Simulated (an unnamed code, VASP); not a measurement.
# Cu2SiSe3: PBEsol and r²SCAN

The system is a crystal of composition Cu2SiSe3. A relaxation of cell and atoms at the r²SCAN+rVV10 level (6 atoms, 6×6×4 k mesh) needed 2.7 min in the unnamed code, on 2 threads of an Arm Neoverse V2.

Starting cell: 6 atoms, space group P3m1, edges of 3.961, 3.961 and 9.173 Å, angles of 90°, 90° and 120°, 20.78 Å³ per atom. Relaxation of cell and atoms, run with the unnamed code. Settings: plane waves to 500 eV with PAW; a 6×6×4 k mesh; no spin polarisation. r²SCAN+rVV10 took 2.7 min on 2 threads of an Arm Neoverse V2. Result: relaxed volume 21.03 Å³/atom, no gap.

The cell is the same as at the start above. Single point with forces, stress and fields on a grid, computed with VASP 6.6.1. Settings: plane waves to 600 eV with PAW (Cu, Se, Si); a 6×6×2 k mesh; no spin polarisation; PBEsol. Result: no gap, pressure 0.3 GPa, largest force 0.012 eV/Å.

The r²SCAN+rVV10 run was launched with `dft run input.yaml --threads 2 --pin off --max-ram 2211MiB --backend cpu --events-out ev --progress --plain --runs-dir out`.

Each time is the wall time of a single run on a host shared with other jobs, which makes it rough. The times of the unnamed code are those of a development build of December 2026. The results hold for the settings shown, and need not be converged.
